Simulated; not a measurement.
SiH4S at 2 levels of theory: results, times and hardware

SiH4S has 6 atoms, and is taken here as neutral and with spin multiplicity 1. A run at the r²SCAN-D4/def2-SVP level (56 basis functions) took 0.76 s, on 2 threads of an Arm Neoverse V1. Every run below took under ten seconds.

Neighbour distances: S–H 1.33 Å, Si–H 1.49 Å. No bond of normal length joins H2S and SiH2, which come within 2.70 Å. Single points, computed with an electronic-structure code. Hardware for each run: 2 threads of an Arm Neoverse V1.

Method     Basis                    Energy (hartree)  Wall time  Notes
r²SCAN-D4  def2-SVP (56 functions)  −689.73808        0.76 s     no search from other starts
HF         STO-3G (22 functions)    −680.99517        0.06 s

No ratio is drawn from the two times, since the runs differ in settings.

The r²SCAN-D4/def2-SVP run was launched with:
    dft run input.yaml --threads 2 --pin off --max-ram 4350MiB --events-out events.jsonl --progress --plain --runs-dir runs

Each time is the wall time of a single run on a shared host, where other jobs can slow it. The program was a development build of December 2026, and later builds may differ in speed. Unless noted, its times include a search for a lower state from other starts. The results hold for the settings shown, and need not be converged.
